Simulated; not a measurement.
# The cost of calculations on C3H5Na

C3H5Na has 9 atoms, and is taken here as neutral and with spin multiplicity 3, which need not be its ground state. A run at the PBE0/def2-TZVPD level (191 basis functions) finished in 9.6 s, on 2 threads of an Arm Neoverse V1. Every run below took under ten seconds.

Neighbour distances: Na–C 2.40 to 2.47 Å, C–C 1.40 Å, C–H 1.09 to 1.10 Å. Single point, run with an electronic-structure code. Settings: def2-TZVPD (191 functions); unrestricted. PBE0 took 9.6 s on 2 threads of an Arm Neoverse V1. Result: energy −279.30649 hartree.

Another geometry was used too. Neighbour distances: Na–C 2.41 to 2.47 Å, C–C 1.40 to 1.41 Å, C–H 1.09 to 1.10 Å. Single point, computed with an electronic-structure code. Settings: def2-SVP (82 functions); unrestricted; no search from other starts. r²SCAN-D4 took 2.9 s on 2 threads of an Arm Neoverse V1. Result: energy −279.26529 hartree.

The PBE0/def2-TZVPD run was launched with `dft run input.yaml --threads 2 --pin off --max-ram 4350MiB --events-out events.jsonl --progress --plain --runs-dir runs`.

Each time is the wall time of a single run on a shared host, where other jobs can slow it. The times of the program are those of a development build of December 2026. Unless noted, its times include a search for a lower state from other starts. Results belong to these settings; their convergence is not shown here.
